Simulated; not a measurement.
# What PBE and CCSD(T) cost for CH2NaSi

CH2NaSi (SMILES C=[Si][Na]) has 5 atoms, and is taken here as neutral and with spin multiplicity 2. A run at the CCSD(T)/def2-TZVPP level (133 basis functions) took 39 s, on 2 threads of an Intel Xeon Platinum 8259CL (Cascade Lake). Every run below took under a minute.

Neighbour distances: Na–Si 2.78 Å, Si–C 1.73 Å, C–H 1.09 Å. Single points, computed with an electronic-structure code. Settings: def2-TZVPP (133 functions); unrestricted. Hardware for each run: 2 threads of an Intel Xeon Platinum 8259CL (Cascade Lake).

| Method | Energy (hartree) | Correlation energy (hartree) | Wall time | Notes |
| --- | --- | --- | --- | --- |
| PBE-D4 | −490.72671 | – | 3.7 s |  |
| r²SCAN-D4 | −490.95713 | – | 6.0 s |  |
| B3LYP-D4 | −491.08095 | – | 4.1 s |  |
| PBE0-D4 | −490.76701 | – | 4.1 s |  |
| ωB97M-V | −490.97665 | – | 12 s |  |
| CCSD(T) | −490.24655 | −0.47797 | 39 s | 7 frozen orbitals |

No ratio to PBE-D4 is drawn for the higher levels, because of different settings or searches for a lower state. ⟨S²⟩ of the unrestricted determinant reaches 1.21, against 0.75 for a pure spin state. The T1 diagnostic reaches 0.053, so coupled cluster is less dependable here than usual.

The CCSD(T) run was launched with `dft run in.yaml --threads 2 --pin off --events-out ev --progress --plain --max-ram 4352MiB`.

Each time is the wall time of a single run on a shared host, where other jobs can slow it. The times of the program are those of a development build of December 2026. Unless noted, its times include a search for a lower state from other starts. The results hold for the settings shown, and need not be converged.
